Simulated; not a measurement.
# CH3BClO: results and run times by method

CH3BClO has 7 atoms, and is taken here as neutral and with spin multiplicity 2. A run at the CCSD(T)/def2-SVP level (75 basis functions) took 12 s, on 1 thread of an Arm Neoverse V2. Every run below took under a minute.

Neighbour distances include: B–Cl 1.77 Å, C–O 1.33 Å, B–C 1.51 Å, O–H 0.96 Å. Single points, computed with an electronic-structure code. Settings: def2-SVP (75 functions); unrestricted. Each one ran with 1 thread of an Arm Neoverse V2.

| Method | Energy (hartree) | Correlation energy (hartree) | Wall time | Notes |
| --- | --- | --- | --- | --- |
| PBE | −599.56398 | – | 2.5 s |  |
| HF | −598.41425 | – | 0.74 s |  |
| B3LYP | −599.94490 | – | 3.3 s |  |
| ωB97M-V | −599.84640 | – | 14 s |  |
| MP2 | −598.92942 | −0.51517 | 0.90 s | 8 frozen orbitals |
| CCSD(T) | −598.98432 | −0.57006 | 12 s | 8 frozen orbitals |

No ratio to PBE is drawn for the higher levels, because of different settings or searches for a lower state. MP2 gives 90 % of the correlation energy of CCSD(T).

The CCSD(T) run was launched with `dft run input.yaml --threads 1 --pin off --max-ram 3480MiB --events-out events.jsonl --progress --plain --runs-dir runs`.

Times are wall-clock times, each measured once on a host shared with other jobs, which makes it rough. The times of the program are those of a development build of December 2026. Unless noted, its times include a search for a lower state from other starts. The results hold for the settings shown, and need not be converged.
